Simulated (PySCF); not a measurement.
# C2HgN2S2 at 2 levels of theory: results, times and hardware

C2HgN2S2 has 7 atoms, and is taken here as neutral and with spin multiplicity 1. A run at the CAM-B3LYP level (124 basis functions) finished in 9.8 s in PySCF, on 2 threads of an Arm Neoverse V1, building on an earlier run. Every run below took under ten seconds.

Neighbour distances: Hg–N 1.95 Å, C–S 1.58 Å, C–N 1.20 Å. Single points with forces, computed with PySCF 2.14.0. Settings: Hg def2-SVP with ECP60, N def2-SVP, C def2-SVP, S def2-SVP (124 functions); density fitting; started from an earlier run. Hardware for each run: 2 threads of an Arm Neoverse V1.

| Method | Energy (hartree) | HOMO–LUMO gap (eV) | Dipole (D) | Wall time |
| --- | --- | --- | --- | --- |
| M06-L | −1135.27875 | 3.69 | 0.61 | 9.2 s |
| CAM-B3LYP | −1135.06727 | 7.33 | 0.55 | 9.8 s |

No cost ratio is given, because of a start from an earlier run.

The CAM-B3LYP run was launched with `OMP_NUM_THREADS=2 python run.py`.

Times are wall-clock times, each measured once on a shared host, where other jobs can slow it. The results hold for the settings shown, and need not be converged.
